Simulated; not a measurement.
# The cost of calculations on YbSb

The system is a crystal of composition YbSb. A run at the r²SCAN level (2 atoms, 10×10×10 k mesh) needed 16 s, on 2 threads of an Intel Xeon 6975P-C (Granite Rapids). Every run below took under a minute.

Cell: 2 atoms, space group Pm-3m, edges of 3.825 Å, angles of 90°, 27.99 Å³ per atom. Single points with forces and stress, computed with an electronic-structure code. Settings: a 10×10×10 k mesh. Each one ran with 2 threads of an Intel Xeon 6975P-C (Granite Rapids).
- PBE (plane waves to 420 eV with PAW; no spin polarisation): 1.7 s; no gap, pressure 0.0 GPa
- r²SCAN (plane waves to 500 eV with PAW; spin-polarised; also populations and fields on a grid): 16 s; no gap, pressure −0.8 GPa, net moment 0.04 μB

No ratio is drawn from the two times, since the runs differ in settings.

The r²SCAN run was launched with `dft run input.yaml --threads 2 --pin off --max-ram 2662MiB --backend cpu --events-out ev --progress --plain --runs-dir out`.

Each time is the wall time of a single run on a host shared with other jobs, which makes it rough. The times of the program are those of a development build of December 2026. With spin, its times can include a search for a lower state. Some runs may not have reached the lowest state. The results hold for the settings shown, and need not be converged.
